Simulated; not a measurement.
# BPH4 at 15 levels of theory: results, times and hardware

BPH4 (SMILES [BH2-]P) has 6 atoms, and is taken here with a charge of −1 and with spin multiplicity 4, which need not be its ground state. A run at the full CI/STO-3G level (18 basis functions) finished in 2.9 s, on 1 thread of an Intel Xeon Platinum 8259CL (Cascade Lake). Every run below took under five minutes.

Neighbour distances: B–P 1.84 Å, P–H 1.44 Å, B–H 1.19 to 1.20 Å. Single points, computed with an electronic-structure code. Settings: STO-3G (18 functions); unrestricted. Hardware for each run: 1 thread of an Intel Xeon Platinum 8259CL (Cascade Lake).

| Method | Energy (hartree) | Correlation energy (hartree) | Wall time | Notes |
| --- | --- | --- | --- | --- |
| PBE | −363.69410 | – | 2.0 s |  |
| SVWN5 | −362.27787 | – | 1.1 s |  |
| r²SCAN | −363.88527 | – | 4.2 s |  |
| HF | −363.08064 | – | 0.20 s |  |
| B3LYP | −363.93182 | – | 2.2 s |  |
| HSE06 | −363.74418 | – | 2.7 s |  |
| PBE0 | −363.75402 | – | 2.3 s |  |
| B2PLYP | −363.68566 | – | 3.9 s | 6 frozen orbitals |
| MP2 | −363.13199 | −0.05135 | 0.20 s | 6 frozen orbitals |
| RPA@PBE | −363.21529 | −0.15170 | 2.3 s | 6 frozen orbitals |
| CCSD(T) | −363.16263 | −0.08199 | 0.32 s | 6 frozen orbitals |
| CCSDT | −363.16304 | −0.08239 | 1.1 s | 6 frozen orbitals |
| CCSDT(Q) | −363.16305 | −0.08240 | 1.4 s | 6 frozen orbitals |
| CCSDTQ | −363.16305 | −0.08240 | 61 s | 6 frozen orbitals |
| full CI | −363.16300 | – | 2.9 s | 6 frozen orbitals |

No ratio to PBE is drawn for the higher levels, because of different settings or searches for a lower state. CCSDTQ lies 0.42 millihartree below CCSD(T).

The full CI run was launched with `dft run molecule.yaml --threads 1 --pin off --max-ram 2610MiB --events-out events.jsonl --progress --plain --runs-dir runs`.

Each time is the wall time of a single run on a host shared with other jobs, which makes it rough. The program was a development build of December 2026, and later builds may differ in speed. Unless noted, its times include a search for a lower state from other starts. Results belong to these settings; their convergence is not shown here.
